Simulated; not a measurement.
# How long does CCSD(T) take for Al2H4O?

Al2H4O has 7 atoms, and is taken here as neutral and with spin multiplicity 1. A run at the CCSD(T)/def2-TZVPP level (171 basis functions) needed 17 s, on 2 threads of an Arm Neoverse V1.

Neighbour distances: Al–Al 2.85 Å, Al–O 1.86 to 1.87 Å, Al–H 1.59 to 1.70 Å, O–H 0.96 Å. Single points, run with an electronic-structure code. Settings: def2-TZVPP (171 functions). Each run used 2 threads of an Arm Neoverse V1.
- PBE-D4: 1.7 s; energy −562.22714 hartree
- r²SCAN-D4: 3.4 s; energy −562.49078 hartree
- B3LYP-D4: 2.3 s; energy −562.64841 hartree
- PBE0-D4: 2.2 s; energy −562.27479 hartree, HOMO–LUMO gap 4.80 eV
- ωB97M-V: 7.5 s; energy −562.52505 hartree
- CCSD(T) (11 frozen orbitals): 17 s; energy −561.58502 hartree, correlation energy −0.45322 hartree

On like hardware and at like settings, r²SCAN-D4 took about 2.0 times as long as PBE-D4, ωB97M-V about 4.4 times and CCSD(T) about 9.7 times.

The CCSD(T) run was launched with `dft run in.yaml --threads 2 --pin off --events-out ev --progress --plain --max-ram 4352MiB`.

Times are wall-clock times, each measured once on a shared host, where other jobs can slow it. The program was a development build of December 2026, and later builds may differ in speed. Unless noted, its times include a search for a lower state from other starts. The results hold for the settings shown, and need not be converged.
